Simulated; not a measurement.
# Timings for SiPH3: PBE, CCSD(T) and more

SiPH3 has 5 atoms, and is taken here as neutral and with spin multiplicity 1. A run at the CCSD(T)/cc-pVDZ level (51 basis functions) finished in 1.4 s, on 1 thread of an Arm Neoverse V1.

Neighbour distances: Si–P 2.25 Å, Si–H 1.49 Å. Single points, run with an electronic-structure code.

| Method | Basis | Energy (hartree) | Correlation energy (hartree) | Wall time | Hardware | Notes |
| --- | --- | --- | --- | --- | --- | --- |
| PBE | cc-pVTZ (110 functions) | −632.27707 | – | 24 s | 1 thread, AMD EPYC 7R13 (Zen 3) | unrestricted |
| r²SCAN | cc-pVTZ (110 functions) | −632.54234 | – | 74 s | 1 thread, AMD EPYC 7R13 (Zen 3) | unrestricted |
| HF | cc-pVTZ (110 functions) | −631.40169 | – | 10 s | 1 thread, AMD EPYC 7R13 (Zen 3) | unrestricted |
| B3LYP | cc-pVTZ (110 functions) | −632.63874 | – | 41 s | 1 thread, AMD EPYC 7R13 (Zen 3) | unrestricted |
| HSE06 | cc-pVTZ (110 functions) | −632.32643 | – | 23 s | 1 thread, AMD EPYC 7R13 (Zen 3) | unrestricted |
| PBE0 | cc-pVTZ (110 functions) | −632.34034 | – | 26 s | 1 thread, AMD EPYC 7R13 (Zen 3) | unrestricted |
| B2PLYP | cc-pVTZ (110 functions) | −632.34530 | – | 68 s | 1 thread, AMD EPYC 7R13 (Zen 3) | 10 frozen orbitals; unrestricted |
| RPA@PBE | cc-pVTZ (110 functions) | −631.85088 | −0.47927 | 29 s | 1 thread, AMD EPYC 7R13 (Zen 3) | 10 frozen orbitals; unrestricted |
| CCSD(T) | cc-pVDZ (51 functions) | −631.56948 | −0.25083 | 1.4 s | 1 thread, Arm Neoverse V1 | 10 frozen orbitals; unrestricted; no search from other starts |
| BCCD(T) | cc-pVTZ (110 functions) | −631.65491 | −0.30790 | 10 s | 1 × NVIDIA H100 + 2 threads, AMD EPYC 7R13 (Zen 3) | 10 frozen orbitals |

No ratio to PBE/cc-pVTZ is drawn for the higher levels, because of different hardware or settings or searches for a lower state. ⟨S²⟩ of the unrestricted determinant reaches 1.03, against 0.00 for a pure spin state.

The CCSD(T)/cc-pVDZ run was launched with `dft run in.yaml --threads 1 --pin off --events-out ev --progress --plain --max-ram 2393MiB`.

Each time is the wall time of a single run on a shared host, where other jobs can slow it. Other jobs may have used the GPU too. The times of the program are those of a development build of December 2026. Unless noted, its times include a search for a lower state from other starts. Results belong to these settings; their convergence is not shown here.
